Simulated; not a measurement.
What PBE and MP2 cost for InPH5

InPH5 has 7 atoms, and is taken here as neutral and with spin multiplicity 2. A run at the MP2/def2-TZVP level (117 basis functions) finished in 2.8 s, on 1 thread of an Arm Neoverse V2. Every run below took under a minute.

Neighbour distances: In–P 2.72 Å, In–H 1.72 to 1.79 Å, P–H 1.42 Å. Single points, computed with an electronic-structure code. Settings: def2-TZVP (117 functions); unrestricted; core potential. Each one ran with 1 thread of an Arm Neoverse V2.

Method   Energy (hartree)  Correlation energy (hartree)  Wall time  Notes
PBE      −534.24607        –                             3.9 s
r²SCAN   −534.45885        –                             9.6 s
HF       −532.79121        –                             2.1 s
B3LYP    −534.51206        –                             5.7 s
ωB97M-V  −534.31656        –                             22 s
MP2      −533.22791        −0.43669                      2.8 s      9 frozen orbitals

No ratio to PBE is drawn for the higher levels, because of searches for a lower state.

The MP2 run was launched with:
    dft run job.yaml --threads 1 --pin off --max-ram 3480MiB --events-out events.jsonl --progress --plain --runs-dir runs

Times are wall-clock times, each measured once on a shared host, where other jobs can slow it. The program was a development build of December 2026, and later builds may differ in speed. Unless noted, its times include a search for a lower state from other starts. The results hold for the settings shown, and need not be converged.
